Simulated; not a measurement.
# C5H3O5PW at 3 levels of theory: results, times and hardware

C5H3O5PW has 15 atoms, and is taken here with a charge of +1 and with spin multiplicity 2. A run at the PBE0-D4/def2-TZVP level (405 basis functions) needed 2.6 min, on 4 threads of an Arm Neoverse V2. Every run below took under five minutes.

Neighbour distances: W–P 2.54 Å, W–C 2.02 to 2.06 Å, C–O 1.15 Å, P–H 1.42 Å. Single points, run with an electronic-structure code. Settings: def2-TZVP (405 functions); unrestricted; no search from other starts; core potential. Hardware for each run: 4 threads of an Arm Neoverse V2.
- PBE-D4 (started from an earlier run): 22 s; energy −976.31700 hartree
- r²SCAN-D4 (started from an earlier run): 83 s; energy −976.74744 hartree
- PBE0-D4: 2.6 min; energy −976.25210 hartree

No ratio to PBE-D4 is drawn for r²SCAN-D4 or PBE0-D4, because of different settings or a start from an earlier run.

The PBE0-D4 run was launched with `dft run in.yaml --threads 4 --pin off --events-out ev --progress --plain --max-ram 6963MiB`.

Each time is the wall time of a single run on a host shared with other jobs, which makes it rough. The times of the program are those of a development build of December 2026. Results belong to these settings; their convergence is not shown here.
